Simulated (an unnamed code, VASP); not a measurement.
# Timings for PbGe2Sb2: r²SCAN

The system is a crystal of composition PbGe2Sb2. A relaxation of cell and atoms at the r²SCAN+rVV10 level (10 atoms, 4×4×6 k mesh) took 7.1 min in the unnamed code, on 4 threads of an Arm Neoverse V1.

Starting cell: 10 atoms, space group C2/c, edges of 8.338, 8.338 and 6.247 Å, angles of 108.7°, 108.7° and 120.8°, 28.38 Å³ per atom. Relaxation of cell and atoms, run with the unnamed code. Settings: plane waves to 500 eV with PAW; a 4×4×6 k mesh; no spin polarisation. r²SCAN+rVV10 took 7.1 min on 4 threads of an Arm Neoverse V1. Result: relaxed volume 29.59 Å³/atom, no gap.

The cell is the same as at the start above. Single point with forces, stress and fields on a grid, run with VASP 6.6.1. Settings: plane waves to 500 eV with PAW (Ge_d, Pb_d, Sb); a 4×4×4 k mesh; no spin polarisation; PBEsol, with 1 MPI rank on an Intel Xeon (Emerald Rapids). Result: no gap, pressure 0.1 GPa, largest force 0.026 eV/Å.

The r²SCAN+rVV10 run was launched with `dft run input.yaml --threads 4 --pin off --max-ram 4608MiB --backend cpu --events-out ev --progress --plain --runs-dir out`.

Times are wall-clock times, each measured once on a shared host, where other jobs can slow it. The times of the unnamed code are those of a development build of December 2026. The results hold for the settings shown, and need not be converged.
